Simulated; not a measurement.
# Zr2InN: results and run times by method

The system is a crystal of composition Zr2InN. A run at the r²SCAN level (8 atoms, 9×9×2 k mesh) took 26 s, on 2 threads of an Arm Neoverse V2.

Cell: 8 atoms, space group P6_3/mmc, edges of 3.290, 3.290 and 14.931 Å, angles of 90°, 90° and 120°, 17.50 Å³ per atom. Single points with forces and stress, run with an electronic-structure code. Settings: no spin polarisation.

| Method | Basis | k mesh | Gap (eV) | Pressure (GPa) | Largest force (eV/Å) | Wall time | Hardware | Notes |
| --- | --- | --- | --- | --- | --- | --- | --- | --- |
| PBE | PAW, 420 eV | 6×6×2 | none | 0.8 | 0.131 | 4.4 s | 1 thread, Arm Neoverse V2 |  |
| PBEsol | PAW, 500 eV | 9×9×2 | none | −4.1 | 0.245 | 22 s | 2 threads, Arm Neoverse V2 | also Bader charges and fields on a grid |
| r²SCAN | PAW, 500 eV | 9×9×2 | none | −0.2 | 0.017 | 26 s | 2 threads, Arm Neoverse V2 | also Bader charges and fields on a grid |

No ratio to PBE is drawn for r²SCAN, since the runs differ in hardware and settings.

The r²SCAN run was launched with `dft run input.yaml --threads 2 --pin off --max-ram 5120MiB --backend cpu --events-out ev --progress --plain --runs-dir out`.

Each time is the wall time of a single run on a host shared with other jobs, which makes it rough. The program was a development build of December 2026, and later builds may differ in speed. Results belong to these settings; their convergence is not shown here.
